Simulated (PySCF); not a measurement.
# What BP86 and PBE0 cost for C5H9Cl

C5H9Cl (SMILES CC(C)=CCCl) has 15 atoms, and is taken here as neutral and with spin multiplicity 1. An NMR calculation at the PBE0/pcSseg-1 level (154 basis functions) finished in 19 s in PySCF, on 1 thread of an Arm Neoverse V2. Every run below took under a minute.

Neighbour distances: C–Cl 1.81 Å, C–C 1.33 to 1.50 Å, C–H 1.08 to 1.09 Å. NMR calculations, run with PySCF 2.14.0 (with in-house routines). Settings: density fitting. Each one ran with 1 thread of an Arm Neoverse V2.

| Method | Basis | Mean C shielding (ppm) | Mean H shielding (ppm) | HOMO–LUMO gap (eV) | Wall time | Notes |
| --- | --- | --- | --- | --- | --- | --- |
| BP86 | def2-SVPD (199 functions) | 121.0 | 28.87 | 4.60 | 30 s | also field gradients and a triplet excitation |
| LC-ωPBE | pcSseg-1 (154 functions) | 115.3 | 28.99 | 11.74 | 25 s |  |
| PBE0 | pcSseg-1 (154 functions) | 111.5 | 28.83 | 6.77 | 19 s | also field gradients and fields on a grid |

No ratio to BP86/def2-SVPD is drawn for LC-ωPBE/pcSseg-1 or PBE0/pcSseg-1, since the runs differ in settings.

Times are wall-clock times, each measured once on a shared host, where other jobs can slow it. The results hold for the settings shown, and need not be converged.
